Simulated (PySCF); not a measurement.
# The cost of calculations on C5H7O

C5H7O (SMILES O=C1[CH]CCC1) has 13 atoms, and is taken here as neutral and with spin multiplicity 2. A run at the B3LYP-D3(BJ)/def2-TZVP level (228 basis functions) needed 29 s in PySCF, on 1 thread of an Arm Neoverse V1. Every run below took under five minutes.

Neighbour distances: C–O 1.22 Å, C–C 1.45 to 1.54 Å, C–H 1.09 to 1.11 Å. Single points, computed with PySCF 2.14.0 (with in-house routines). Settings: def2-TZVP (228 functions); unrestricted; density fitting. Each one ran with 1 thread of an Arm Neoverse V1.
- OPBE: 36 s; energy −269.90677 hartree, dipole 3.54 D
- r²SCAN-D3(BJ): 85 s; energy −269.87423 hartree, dipole 3.64 D
- HF: 13 s; energy −268.34924 hartree, dipole 3.51 D
- B3LYP-D3(BJ): 29 s; energy −270.04584 hartree, dipole 3.70 D
- PBE0-D3(BJ): 33 s; energy −269.71741 hartree, dipole 3.68 D
- ωB97X-D3(BJ): 38 s; energy −270.13758 hartree, dipole 3.74 D

On like hardware and at like settings, PBE0-D3(BJ) took about as long as OPBE. No ratio to OPBE is drawn for r²SCAN-D3(BJ), since the runs differ in settings.

Times are wall-clock times, each measured once on a host shared with other jobs, which makes it rough. The results hold for the settings shown, and need not be converged.
